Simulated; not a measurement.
# What PBE and PBE0 cost for B3NH10

B3NH10 has 14 atoms, and is taken here as neutral and with spin multiplicity 3, which need not be its ground state. A run at the PBE0-D4/def2-TZVP level (184 basis functions) finished in 9.5 s, on 4 threads of an Arm Neoverse V1. Every run below took under a minute.

Neighbour distances: B–N 1.61 Å, B–B 1.73 to 1.83 Å, N–H 1.02 Å, B–H 1.21 to 1.34 Å. Single points, run with an electronic-structure code. Settings: def2-TZVP (184 functions); unrestricted; no search from other starts. Each run used 4 threads of an Arm Neoverse V1.
- PBE-D4 (started from an earlier run): 3.8 s; energy −134.92067 hartree
- r²SCAN-D4 (started from an earlier run): 15 s; energy −135.03071 hartree
- PBE0-D4: 9.5 s; energy −134.93846 hartree

No ratio to PBE-D4 is drawn for r²SCAN-D4 or PBE0-D4, because of different settings or a start from an earlier run.

The PBE0-D4 run was launched with `dft run in.yaml --threads 4 --pin off --events-out ev --progress --plain --max-ram 3916MiB`.

Times are wall-clock times, each measured once on a host shared with other jobs, which makes it rough. The program was a development build of December 2026, and later builds may differ in speed. The results hold for the settings shown, and need not be converged.
